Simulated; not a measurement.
# Timings for NbSeF3: PBE, PBE0 and more

NbSeF3 has 5 atoms, and is taken here with a charge of −1 and with spin multiplicity 2. A run at the PBE0-D4/def2-TZVPD level (217 basis functions) needed 20 s, on 4 threads of an Arm Neoverse V2, building on an earlier run. Every run below took under a minute.

Neighbour distances: Nb–Se 2.28 Å, Nb–F 1.85 Å. Single points, run with an electronic-structure code. Settings: def2-TZVPD (217 functions); unrestricted; no search from other starts; core potential; started from an earlier run. Each one ran with 4 threads of an Arm Neoverse V2.

| Method | Energy (hartree) | Wall time |
| --- | --- | --- |
| PBE-D4 | −2757.90132 | 13 s |
| r²SCAN-D4 | −2758.41479 | 27 s |
| PBE0-D4 | −2757.93006 | 20 s |

No ratio to PBE-D4 is drawn for r²SCAN-D4 or PBE0-D4, because of a start from an earlier run. The highest filled level lies above zero in at least one run, where the extra charge is then held only by the finite basis.

The PBE0-D4 run was launched with `dft run in.yaml --threads 4 --pin off --events-out ev --progress --plain --max-ram 3916MiB`.

Each time is the wall time of a single run on a shared host, where other jobs can slow it. The times of the program are those of a development build of December 2026. The results hold for the settings shown, and need not be converged.
